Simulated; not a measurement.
# What PBE and CCSD(T) cost for O3

O3 has 3 atoms, and is taken here as neutral and with spin multiplicity 1. A run at the CCSD(T)/def2-TZVPP level (93 basis functions) took 1.4 s, on 2 threads of an Intel Xeon 6975P-C (Granite Rapids), building on an earlier run. Every run below took under ten seconds.

Neighbour distances: O–O 1.44 Å. Single points, run with an electronic-structure code. Settings: no search from other starts; started from an earlier run. Each one ran with 2 threads of an Intel Xeon 6975P-C (Granite Rapids).

| Method | Basis | Energy (hartree) | Correlation energy (hartree) | HOMO–LUMO gap (eV) | Wall time | Notes |
| --- | --- | --- | --- | --- | --- | --- |
| PBE-D4 | def2-TZVP (93 functions) | −225.26790 | – | 3.28 | 0.45 s | also forces |
| r²SCAN-D4 | def2-TZVP (93 functions) | −225.36508 | – | 3.94 | 0.60 s |  |
| CAM-B3LYP-D4 | def2-TZVP (93 functions) | −225.39397 | – | 9.77 | 0.45 s |  |
| PBE0-D4 | def2-TZVP (93 functions) | −225.23172 | – | 6.88 | 0.35 s |  |
| B2PLYP | def2-TZVP (93 functions) | −225.33137 | – | – | 0.55 s | 3 frozen orbitals |
| CCSD(T) | def2-TZVPP (93 functions) | −225.09602 | −0.76006 | – | 1.4 s | 3 frozen orbitals |

No ratio to PBE-D4/def2-TZVP is drawn for the higher levels, since the runs differ in settings.

The CCSD(T)/def2-TZVPP run was launched with `dft run in.yaml --threads 2 --pin off --events-out ev --progress --plain --max-ram 4352MiB`.

Times are wall-clock times, each measured once on a shared host, where other jobs can slow it. The program was a development build of December 2026, and later builds may differ in speed. Results belong to these settings; their convergence is not shown here.
